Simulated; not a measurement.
# CHGeO at 12 levels of theory: results, times and hardware

CHGeO has 4 atoms, and is taken here as neutral and with spin multiplicity 6, which need not be its ground state. A run at the CCSDT(Q)/cc-pVTZ level (117 basis functions) took 68 s, on one NVIDIA H100 GPU and 2 threads of an AMD EPYC 7R13 (Zen 3). Every run below took under five minutes.

Neighbour distances: Ge–O 1.79 Å, Ge–C 1.97 Å, O–H 0.96 Å. Single points, run with an electronic-structure code.

| Method | Basis | Energy (hartree) | Correlation energy (hartree) | Wall time | Hardware | Notes |
| --- | --- | --- | --- | --- | --- | --- |
| PBE | cc-pVTZ (117 functions) | −2190.24638 | – | 4.5 s | 1 × NVIDIA H100 + 2 threads, AMD EPYC 7R13 (Zen 3) | unrestricted |
| B97M-V | cc-pVTZ (117 functions) | −2190.27662 | – | 3.5 s | 1 × NVIDIA H100 + 2 threads, AMD EPYC 7R13 (Zen 3) | unrestricted |
| r²SCAN | cc-pVTZ (117 functions) | −2190.63834 | – | 2.6 s | 1 × NVIDIA H100 + 2 threads, AMD EPYC 7R13 (Zen 3) | unrestricted |
| HF | cc-pVTZ (117 functions) | −2188.54454 | – | 2.4 s | 1 thread, AMD EPYC 7R13 (Zen 3) | unrestricted |
| B3LYP | cc-pVTZ (117 functions) | −2190.73049 | – | 2.9 s | 1 × NVIDIA H100 + 2 threads, AMD EPYC 7R13 (Zen 3) | unrestricted |
| PBE0 | cc-pVTZ (117 functions) | −2190.30546 | – | 3.3 s | 1 × NVIDIA H100 + 2 threads, AMD EPYC 7R13 (Zen 3) | unrestricted |
| ωB97M-V | cc-pVTZ (117 functions) | −2190.53657 | – | 6.0 s | 1 × NVIDIA H100 + 2 threads, AMD EPYC 7R13 (Zen 3) | unrestricted |
| B2PLYP | cc-pVTZ (117 functions) | −2190.19702 | – | 3.3 s | 1 × NVIDIA H100 + 2 threads, AMD EPYC 7R13 (Zen 3) | 16 frozen orbitals; unrestricted |
| RPA@PBE | cc-pVTZ (117 functions) | −2189.15767 | −0.66738 | 4.6 s | 1 × NVIDIA H100 + 2 threads, AMD EPYC 7R13 (Zen 3) | 16 frozen orbitals; unrestricted |
| SC-NEVPT2(13,11) | cc-pVDZ (60 functions) | −2188.70747 | – | 18 s | 1 thread, Arm Neoverse N1 | frozen core; restricted open-shell |
| CCSD(T) | cc-pVTZ (117 functions) | −2188.95960 | −0.41504 | 7.0 s | 1 × NVIDIA H100 + 2 threads, AMD EPYC 7R13 (Zen 3) | 16 frozen orbitals; unrestricted |
| CCSDT(Q) | cc-pVTZ (117 functions) | −2188.96168 | −0.41711 | 68 s | 1 × NVIDIA H100 + 2 threads, AMD EPYC 7R13 (Zen 3) | 16 frozen orbitals; unrestricted |

No ratio to PBE/cc-pVTZ is drawn for the higher levels, because of different hardware or settings or searches for a lower state. CCSDT(Q)/cc-pVTZ lies 2.08 millihartree below CCSD(T)/cc-pVTZ.

The CCSDT(Q)/cc-pVTZ run was launched with `dft run in.yaml --threads 2 --pin off --events-out ev --progress --plain --max-ram 15360MiB --backend cuda --devices 0, --max-vram 18GiB`.

Times are wall-clock times, each measured once on a host shared with other jobs, which makes it rough. Other jobs may have used the GPU too. The times of the program are those of a development build of December 2026. Unless noted, its times include a search for a lower state from other starts. Results belong to these settings; their convergence is not shown here.
